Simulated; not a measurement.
Si2PH5F at 2 levels of theory: results, times and hardware

Si2PH5F (SMILES F[SiH2][SiH]P) has 9 atoms, and is taken here as neutral and with spin multiplicity 2. A run at the r²SCAN-D4/def2-SVP level (93 basis functions) finished in 1.7 s, on 2 threads of an Intel Xeon 6975P-C (Granite Rapids). Every run below took under ten seconds.

Neighbour distances include: Si–P 2.24 Å, Si–Si 2.30 Å, Si–F 1.62 Å, P–H 1.38 Å. Single points, computed with an electronic-structure code. Settings: unrestricted. Each one ran with 2 threads of an Intel Xeon 6975P-C (Granite Rapids).

Method     Basis                    Energy (hartree)  Wall time  Notes
r²SCAN-D4  def2-SVP (93 functions)  −1022.70105       1.7 s      no search from other starts
HF         STO-3G (37 functions)    −1009.04988       0.18 s

No cost ratio is given, since the runs differ in settings.

The r²SCAN-D4/def2-SVP run was launched with:
    dft run input.yaml --threads 2 --pin off --max-ram 4350MiB --events-out events.jsonl --progress --plain --runs-dir runs

Times are wall-clock times, each measured once on a shared host, where other jobs can slow it. The times of the program are those of a development build of December 2026. Unless noted, its times include a search for a lower state from other starts. Results belong to these settings; their convergence is not shown here.
